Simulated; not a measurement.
# SnSiH2: results and run times by method

SnSiH2 has 4 atoms, and is taken here as neutral and with spin multiplicity 1. A run at the r²SCAN-D4/def2-SVP level (54 basis functions) finished in 1.5 s, on 1 thread of an Intel Xeon 6975P-C (Granite Rapids).

Neighbour distances: Sn–Si 2.57 Å, Si–H 1.51 Å. No bond of normal length joins SnSiH and H, which come within 2.19 Å. Single points, computed with an electronic-structure code. Hardware for each run: 1 thread of an Intel Xeon 6975P-C (Granite Rapids).

| Method | Basis | Energy (hartree) | Wall time | Notes |
| --- | --- | --- | --- | --- |
| r²SCAN-D4 | def2-SVP (54 functions) | −504.74215 | 1.5 s | no search from other starts; core potential |
| HF | STO-3G (38 functions) | −6249.65669 | 1.3 s |  |

No cost ratio is given, since the runs differ in settings.

The r²SCAN-D4/def2-SVP run was launched with `dft run input.yaml --threads 1 --pin off --max-ram 2610MiB --events-out events.jsonl --progress --plain --runs-dir runs`.

Each time is the wall time of a single run on a shared host, where other jobs can slow it. The program was a development build of December 2026, and later builds may differ in speed. Unless noted, its times include a search for a lower state from other starts. Results belong to these settings; their convergence is not shown here.
